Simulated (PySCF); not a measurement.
What KT2 and CAM-B3LYP cost for C2H15NSi4

C2H15NSi4 (SMILES CN[SiH]([SiH3])C[SiH2][SiH3]) has 22 atoms, and is taken here as neutral and with spin multiplicity 1. An NMR calculation at the CAM-B3LYP/6-31G* level (144 basis functions) finished in 33 s in PySCF, on 1 thread of an Arm Neoverse V1. Every run below took under a minute.

Neighbour distances include: Si–Si 2.31 Å, Si–N 1.72 Å, Si–C 1.90 Å, C–N 1.44 Å. NMR calculations, run with PySCF 2.14.0 (with in-house routines). Settings: density fitting. Hardware for each run: 1 thread of an Arm Neoverse V1.

Method     Basis                     Mean C shielding (ppm)  Mean H shielding (ppm)  HOMO–LUMO gap (eV)  Wall time
KT2        def2-SVP (189 functions)  181.0                   28.88                   4.30                43 s
CAM-B3LYP  6-31G* (144 functions)    183.3                   29.69                   9.02                33 s

No cost ratio is given, since the runs differ in settings.

Each time is the wall time of a single run on a shared host, where other jobs can slow it. Results belong to these settings; their convergence is not shown here.
